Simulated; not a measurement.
# CH3AlClMg: results and run times by method

CH3AlClMg (SMILES [CH2-][Al+][MgH-][Cl]) has 7 atoms, and is taken here with a charge of −1 and with spin multiplicity 1. A run at the r²SCAN-D4/def2-SVPD level (116 basis functions) finished in 1.8 s, on 2 threads of an Arm Neoverse V2. Every run below took under ten seconds.

Neighbour distances include: Mg–Cl 2.37 Å, Mg–Al 2.65 Å, Al–C 1.88 Å, Mg–H 1.80 Å. Single points, run with an electronic-structure code. Hardware for each run: 2 threads of an Arm Neoverse V2.

| Method | Basis | Energy (hartree) | Wall time | Notes |
| --- | --- | --- | --- | --- |
| r²SCAN-D4 | def2-SVPD (116 functions) | −942.25222 | 1.8 s | no search from other starts |
| HF | STO-3G (35 functions) | −929.66672 | 0.10 s |  |

No cost ratio is given, since the runs differ in settings.

The r²SCAN-D4/def2-SVPD run was launched with `dft run input.yaml --threads 2 --pin off --max-ram 4350MiB --events-out events.jsonl --progress --plain --runs-dir runs`.

Each time is the wall time of a single run on a host shared with other jobs, which makes it rough. The program was a development build of December 2026, and later builds may differ in speed. Unless noted, its times include a search for a lower state from other starts. The results hold for the settings shown, and need not be converged.
